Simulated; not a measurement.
# What PBE and PBE0 cost for C2H6BCl

C2H6BCl has 10 atoms, and is taken here as neutral and with spin multiplicity 3, which need not be its ground state. A run at the PBE0-D4/def2-TZVP level (166 basis functions) finished in 2.7 s, on 4 threads of an Arm Neoverse V2. Every run below took under ten seconds.

Neighbour distances: B–Cl 1.78 Å, B–C 1.57 Å, C–H 1.11 to 1.12 Å. Single points, computed with an electronic-structure code. Settings: def2-TZVP (166 functions); unrestricted; no search from other starts. Hardware for each run: 4 threads of an Arm Neoverse V2.

| Method | Energy (hartree) | Wall time | Notes |
| --- | --- | --- | --- |
| PBE-D4 | −564.45307 | 1.9 s | started from an earlier run |
| r²SCAN-D4 | −564.69388 | 4.2 s | started from an earlier run |
| PBE0-D4 | −564.50031 | 2.7 s |  |

No ratio to PBE-D4 is drawn for r²SCAN-D4 or PBE0-D4, because of different settings or a start from an earlier run.

The PBE0-D4 run was launched with `dft run in.yaml --threads 4 --pin off --events-out ev --progress --plain --max-ram 3916MiB`.

Each time is the wall time of a single run on a host shared with other jobs, which makes it rough. The times of the program are those of a development build of December 2026. Results belong to these settings; their convergence is not shown here.
